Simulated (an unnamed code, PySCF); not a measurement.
LiAlF3: results and run times by method

LiAlF3 has 5 atoms, and is taken here with a charge of +1 and with spin multiplicity 1. A run at the CCSD(T)/def2-TZVPPD level (190 basis functions) needed 74 s in the unnamed code, on 2 threads of an Arm Neoverse V1.

Neighbour distances: Al–F 1.61 to 1.70 Å, Li–F 1.77 Å. Single points, computed with the unnamed code. Each run used 2 threads of an Arm Neoverse V1.

Method     Basis                        Energy (hartree)  Correlation energy (hartree)  HOMO–LUMO gap (eV)  Wall time  Notes
BLYP-D4    def2-TZVPPD (190 functions)  −549.65349        –                             –                   2.7 s
PBE-D4     def2-TZVPPD (190 functions)  −549.21434        –                             –                   2.3 s
B97M-V     def2-TZVPPD (190 functions)  −549.51799        –                             –                   8.5 s
r²SCAN-D4  def2-TZVPPD (190 functions)  −549.51158        –                             –                   3.9 s
HF         STO-3G (29 functions)        −540.52620        –                             –                   0.10 s
B3LYP-D4   def2-TZVPPD (190 functions)  −549.69235        –                             –                   3.7 s
PBE0-D4    def2-TZVPPD (190 functions)  −549.23956        –                             10.00               3.0 s
ωB97M-V    def2-TZVPPD (190 functions)  −549.57379        –                             –                   12 s
B2PLYP     def2-TZVPPD (190 functions)  −549.39656        –                             –                   5.5 s      8 frozen orbitals
MP2        def2-QZVPPD (309 functions)  −548.85357        −0.93413                      –                   12 s       8 frozen orbitals
CCSD(T)    def2-TZVPPD (190 functions)  −548.78119        −0.88411                      –                   74 s       8 frozen orbitals

On like hardware and at like settings, ωB97M-V/def2-TZVPPD took about 5.1 times as long as PBE-D4/def2-TZVPPD, B2PLYP/def2-TZVPPD about 2.4 times and CCSD(T)/def2-TZVPPD about 33 times. No ratio to PBE-D4/def2-TZVPPD is drawn for MP2/def2-QZVPPD, since the runs differ in settings.

Another geometry was used too. Neighbour distances: Al–F 1.63 to 1.71 Å, Li–F 1.74 Å. Single points, run with PySCF 2.14.0 (with in-house routines). Settings: def2-TZVP (144 functions); density fitting. Each run used 1 thread of an Arm Neoverse V2.

Method         Energy (hartree)  HOMO–LUMO gap (eV)
OPBE           −549.42235        7.17
r²SCAN-D3(BJ)  −549.50847        8.03
PBE0-D3(BJ)    −549.23625        9.90

No ratio to OPBE is drawn for r²SCAN-D3(BJ) or PBE0-D3(BJ), because of different settings or a very short run.

The CCSD(T)/def2-TZVPPD run was launched with:
    dft run in.yaml --threads 2 --pin off --events-out ev --progress --plain --max-ram 5222MiB

Each time is the wall time of a single run on a host shared with other jobs, which makes it rough. The unnamed code was a development build of December 2026, and later builds may differ in speed. Unless noted, its times include a search for a lower state from other starts. The results hold for the settings shown, and need not be converged.
